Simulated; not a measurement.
# CBInO at 2 levels of theory: results, times and hardware

CBInO (SMILES B#C[O][In]) has 4 atoms, and is taken here as neutral and with spin multiplicity 3, which need not be its ground state. A run at the r²SCAN-D4/def2-SVP level (68 basis functions) took 19 s, on 1 thread of an Arm Neoverse N1. Every run below took under a minute.

Neighbour distances: In–O 1.99 Å, C–O 1.29 Å, B–C 1.35 Å. Single points, computed with an electronic-structure code. Settings: unrestricted. Each run used 1 thread of an Arm Neoverse N1.
- r²SCAN-D4 (def2-SVP, 68 functions; no search from other starts; core potential): 19 s; energy −328.05278 hartree
- HF (STO-3G, 42 functions): 45 s; energy −5818.30350 hartree

No ratio is drawn from the two times, since the runs differ in settings. ⟨S²⟩ of the unrestricted determinant reaches 2.23, against 2.00 for a pure spin state.

The r²SCAN-D4/def2-SVP run was launched with `dft run input.yaml --threads 1 --pin off --max-ram 2610MiB --events-out events.jsonl --progress --plain --runs-dir runs`.

Each time is the wall time of a single run on a shared host, where other jobs can slow it. The times of the program are those of a development build of December 2026. Unless noted, its times include a search for a lower state from other starts. Results belong to these settings; their convergence is not shown here.
